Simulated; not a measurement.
# The cost of calculations on Au2Br

The system is a crystal of composition Au2Br. A run at the r²SCAN level (6 atoms, 8×8×8 k mesh) needed 75 s, on 1 thread of an Intel Xeon Platinum 8259CL (Cascade Lake). Every run below took under five minutes.

Cell: 6 atoms, space group Cmcm, edges of 9.434, 9.434 and 4.127 Å, angles of 90°, 90° and 155.4°, 25.46 Å³ per atom. Single points with forces and stress, run with an electronic-structure code. Settings: an 8×8×8 k mesh; no spin polarisation. Each run used 1 thread of an Intel Xeon Platinum 8259CL (Cascade Lake).
- PBE (plane waves to 420 eV with PAW; also bands on a path, DOS, Bader charges, populations and fields on a grid): 3.6 min; no gap, pressure 0.0 GPa, largest force 0.007 eV/Å
- r²SCAN (plane waves to 500 eV with PAW): 75 s; no gap, pressure −1.9 GPa, largest force 0.168 eV/Å

No cost ratio is given, since the runs differ in settings.

The r²SCAN run was launched with `dft run input.yaml --threads 1 --pin off --max-ram 2560MiB --backend cpu --events-out ev --progress --plain --runs-dir out`.

Each time is the wall time of a single run on a shared host, where other jobs can slow it. The times of the program are those of a development build of December 2026. The results hold for the settings shown, and need not be converged.
